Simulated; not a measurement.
# Timings for LiAlH2O: PBE, CCSD(T) and more

LiAlH2O has 5 atoms, and is taken here as neutral and with spin multiplicity 1. A run at the CCSD(T)/def2-TZVPP level (120 basis functions) needed 3.1 s, on 2 threads of an Arm Neoverse V2.

Neighbour distances include: Al–O 1.86 Å, Li–Al 2.62 Å, Li–O 1.74 Å, Al–H 1.84 Å. Single points, computed with an electronic-structure code. Settings: def2-TZVPP (120 functions). Each one ran with 2 threads of an Arm Neoverse V2.

| Method | Energy (hartree) | Correlation energy (hartree) | HOMO–LUMO gap (eV) | Wall time | Notes |
| --- | --- | --- | --- | --- | --- |
| PBE-D4 | −326.23474 | – | – | 0.75 s |  |
| r²SCAN-D4 | −326.40159 | – | – | 1.5 s |  |
| B3LYP-D4 | −326.51551 | – | – | 0.95 s |  |
| PBE0-D4 | −326.25941 | – | 3.76 | 0.90 s |  |
| ωB97M-V | −326.42764 | – | – | 3.7 s |  |
| CCSD(T) | −325.89486 | −0.40295 | – | 3.1 s | 6 frozen orbitals |

At the same numerical settings on the same kind of machine, ωB97M-V took about 2.5 times as long as r²SCAN-D4, and CCSD(T) about 2.0 times. No ratio to r²SCAN-D4 is drawn for B3LYP-D4 or PBE0-D4, because of a very short run.

The CCSD(T) run was launched with `dft run in.yaml --threads 2 --pin off --events-out ev --progress --plain --max-ram 4352MiB`.

Times are wall-clock times, each measured once on a shared host, where other jobs can slow it. The program was a development build of December 2026, and later builds may differ in speed. Unless noted, its times include a search for a lower state from other starts. Results belong to these settings; their convergence is not shown here.
